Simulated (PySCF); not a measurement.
# C4H9BrF2Si at 2 levels of theory: results, times and hardware

C4H9BrF2Si (SMILES C[Si](C)(C)C(F)(F)Br) has 17 atoms, and is taken here as neutral and with spin multiplicity 1. An NMR calculation at the ωB97X-D/pcSseg-1 level (212 basis functions) finished in 61 s in PySCF, on 1 thread of an Arm Neoverse V2. Every run below took under five minutes.

Neighbour distances: C–Br 1.98 Å, Si–C 1.87 to 1.94 Å, C–F 1.34 Å, C–H 1.10 Å. NMR calculations, run with PySCF 2.14.0 (with in-house routines). Settings: pcSseg-1 (212 functions); density fitting. Each run used 1 thread of an Arm Neoverse V2.

| Method | Mean C shielding (ppm) | Mean H shielding (ppm) | HOMO–LUMO gap (eV) | Wall time | Notes |
| --- | --- | --- | --- | --- | --- |
| PBE | 144.0 | 30.94 | 5.51 | 46 s |  |
| ωB97X-D | 151.0 | 31.05 | 11.52 | 61 s | continuum solvent, chloroform; also field gradients |

No ratio is drawn from the two times, since the runs differ in settings.

Each time is the wall time of a single run on a shared host, where other jobs can slow it. The results hold for the settings shown, and need not be converged.
